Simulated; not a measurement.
# CH5AlBCaCl at 2 levels of theory: results, times and hardware

CH5AlBCaCl has 10 atoms, and is taken here as neutral and with spin multiplicity 1. A run at the r²SCAN-D4/def2-SVP level (113 basis functions) needed 3.3 s, on 2 threads of an Arm Neoverse V1. Every run below took under ten seconds.

Neighbour distances include: Ca–Cl 3.14 Å, Ca–Al 2.69 Å, Al–Cl 2.16 Å, Ca–C 2.67 Å. Single points, run with an electronic-structure code. Each one ran with 2 threads of an Arm Neoverse V1.
- r²SCAN-D4 (def2-SVP, 113 functions; no search from other starts): 3.3 s; energy −1445.67409 hartree
- HF (STO-3G, 46 functions): 0.26 s; energy −1428.23233 hartree

No ratio is drawn from the two times, since the runs differ in settings.

The r²SCAN-D4/def2-SVP run was launched with `dft run input.yaml --threads 2 --pin off --max-ram 4350MiB --events-out events.jsonl --progress --plain --runs-dir runs`.

Each time is the wall time of a single run on a shared host, where other jobs can slow it. The program was a development build of December 2026, and later builds may differ in speed. Unless noted, its times include a search for a lower state from other starts. The results hold for the settings shown, and need not be converged.
